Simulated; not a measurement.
# Ga2N2: results and run times by method

Ga2N2 has 4 atoms, and is taken here with a charge of +1 and with spin multiplicity 2. A run at the B3LYP-D4/def2-TZVP level (158 basis functions) finished in 8.5 s, on 2 threads of an Arm Neoverse V1, building on an earlier run.

Neighbour distances: Ga–N 2.18 to 2.41 Å, N–N 1.17 Å. Single points, computed with an electronic-structure code. Settings: def2-TZVP (158 functions); unrestricted; no search from other starts; started from an earlier run. Each one ran with 2 threads of an Arm Neoverse V1.
- PBE-D4: 3.7 s; energy −3958.31433 hartree
- r²SCAN-D4: 9.5 s; energy −3958.91139 hartree
- B3LYP-D4: 8.5 s; energy −3959.11122 hartree
- CAM-B3LYP-D4: 8.5 s; energy −3959.18793 hartree
- PBE0-D4: 7.0 s; energy −3958.36856 hartree

No ratio to PBE-D4 is drawn for the higher levels, because of a start from an earlier run.

The B3LYP-D4 run was launched with `dft run in.yaml --threads 2 --pin off --events-out ev --progress --plain --max-ram 4352MiB`.

Each time is the wall time of a single run on a shared host, where other jobs can slow it. The times of the program are those of a development build of December 2026. The results hold for the settings shown, and need not be converged.
